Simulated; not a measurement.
What PBE and CCSD(T) cost for CH6GaN

CH6GaN has 9 atoms, and is taken here as neutral and with spin multiplicity 1. A run at the CCSD(T)/def2-TZVPP level (194 basis functions) took 31 s, on 4 threads of an Arm Neoverse V2. Every run below took under a minute.

Neighbour distances include: Ga–N 1.82 Å, Ga–C 1.96 Å, Ga–H 1.57 Å, N–H 1.01 Å. The geometry need not be a minimum. Single points, computed with an electronic-structure code. Hardware for each run: 4 threads of an Arm Neoverse V2.

Method     Basis                       Energy (hartree)  Correlation energy (hartree)  HOMO–LUMO gap (eV)  Wall time  Notes
BLYP-D4    def2-TZVPP (194 functions)  −2021.41445       –                             –                   1.0 s
PBE-D4     def2-TZVPP (194 functions)  −2020.96324       –                             –                   1.0 s
B97M-V     def2-TZVPP (194 functions)  −2021.00410       –                             –                   4.0 s
r²SCAN-D4  def2-TZVPP (194 functions)  −2021.31463       –                             –                   1.9 s
HF         STO-3G (34 functions)       −1995.53880       –                             –                   0.10 s
B3LYP-D4   def2-TZVPP (194 functions)  −2021.44919       –                             –                   1.4 s
PBE0-D4    def2-TZVPP (194 functions)  −2021.01525       –                             6.92                1.3 s
ωB97M-V    def2-TZVPP (194 functions)  −2021.22183       –                             –                   4.1 s
B2PLYP     def2-TZVPP (194 functions)  −2020.93246       –                             –                   2.4 s      11 frozen orbitals
MP2        def2-QZVPP (383 functions)  −2020.07300       −0.91047                      –                   8.5 s      11 frozen orbitals
RPA@PBE    def2-TZVPP (194 functions)  −2020.09821       −1.03041                      –                   2.9 s      11 frozen orbitals
CCSD(T)    def2-TZVPP (194 functions)  −2019.79944       −0.68248                      –                   31 s       11 frozen orbitals

With matching settings and hardware, B2PLYP/def2-TZVPP took about 2.4 times as long as PBE-D4/def2-TZVPP, RPA@PBE/def2-TZVPP about 2.9 times and CCSD(T)/def2-TZVPP about 31 times. No ratio to PBE-D4/def2-TZVPP is drawn for MP2/def2-QZVPP, since the runs differ in settings.

The CCSD(T)/def2-TZVPP run was launched with:
    dft run in.yaml --threads 4 --pin off --events-out ev --progress --plain --max-ram 9574MiB

Times are wall-clock times, each measured once on a host shared with other jobs, which makes it rough. The times of the program are those of a development build of December 2026. Unless noted, its times include a search for a lower state from other starts. Results belong to these settings; their convergence is not shown here.
